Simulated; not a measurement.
# Timings for KBCl3: PBE, CCSD(T) and more

KBCl3 (SMILES ClB(Cl)Cl.[K+]) has 5 atoms, and is taken here with a charge of +1 and with spin multiplicity 1. A run at the CCSD(T)/def2-TZVPPD level (226 basis functions) finished in 38 s, on 4 threads of an Arm Neoverse V1.

Neighbour distances: B–Cl 1.70 to 1.76 Å. No bond of normal length joins K and BCl3, which come within 6.33 Å. Single points, computed with an electronic-structure code. Settings: def2-TZVPPD (226 functions). Hardware for each run: 4 threads of an Arm Neoverse V1.
- PBE-D4: 2.6 s; energy −2004.55801 hartree
- r²SCAN-D4: 6.0 s; energy −2005.23619 hartree
- B3LYP-D4: 4.4 s; energy −2005.43834 hartree
- PBE0-D4: 4.1 s; energy −2004.72161 hartree, HOMO–LUMO gap 5.82 eV
- ωB97M-V: 12 s; energy −2005.27750 hartree
- CCSD(T) (21 frozen orbitals): 38 s; energy −2003.26751 hartree, correlation energy −0.90677 hartree

On like hardware and at like settings, r²SCAN-D4 took about 2.3 times as long as PBE-D4, ωB97M-V about 4.6 times and CCSD(T) about 15 times.

The CCSD(T) run was launched with `dft run in.yaml --threads 4 --pin off --events-out ev --progress --plain --max-ram 9574MiB`.

Each time is the wall time of a single run on a host shared with other jobs, which makes it rough. The times of the program are those of a development build of December 2026. Unless noted, its times include a search for a lower state from other starts. The results hold for the settings shown, and need not be converged.
